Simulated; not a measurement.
The cost of calculations on C5H4F3NS

C5H4F3NS (SMILES Cc1nc(C(F)(F)F)cs1) has 14 atoms, and is taken here as neutral and with spin multiplicity 1. A run at the CCSD(T)/def2-SVP level (164 basis functions) finished in 3.5 min, on 2 threads of an Intel Xeon at 2.7 GHz. Every run below took under five minutes.

Neighbour distances include: C–S 1.72 to 1.76 Å, C–F 1.34 to 1.35 Å, C–N 1.30 to 1.36 Å, C–C 1.37 to 1.50 Å. Single points, computed with an electronic-structure code. Each run used 2 threads of an Intel Xeon at 2.7 GHz.

Method   Basis                       Energy (hartree)  Correlation energy (hartree)  HOMO–LUMO gap (eV)  Dipole (D)  Wall time  Notes
PBE0     def2-SVPD (248 functions)   −944.22345        –                             6.25                3.85        25 s       also forces
MP2      def2-TZVPP (377 functions)  −944.11294        −1.90902                      –                   –           58 s       14 frozen orbitals
CCSD(T)  def2-SVP (164 functions)    −943.00594        −1.59282                      –                   –           3.5 min    14 frozen orbitals

No ratio to PBE0/def2-SVPD is drawn for MP2/def2-TZVPP or CCSD(T)/def2-SVP, since the runs differ in settings.

Another geometry was used too. Neighbour distances include: C–S 1.71 to 1.76 Å, C–F 1.34 Å, C–N 1.28 to 1.36 Å, C–C 1.36 to 1.49 Å. Single point, run with an electronic-structure code. Settings: def2-SVP (164 functions); no search from other starts. r²SCAN-D4 took 5.7 s on 2 threads of an Intel Xeon at 2.7 GHz. Result: energy −944.60244 hartree, HOMO–LUMO gap 4.80 eV.

The CCSD(T)/def2-SVP run was launched with:
    dft run input.yaml --threads 2 --pin off --max-ram 5220MiB --events-out events.jsonl --progress --plain --runs-dir runs

Each time is the wall time of a single run on a shared host, where other jobs can slow it. The program was a development build of December 2026, and later builds may differ in speed. Unless noted, its times include a search for a lower state from other starts. The results hold for the settings shown, and need not be converged.
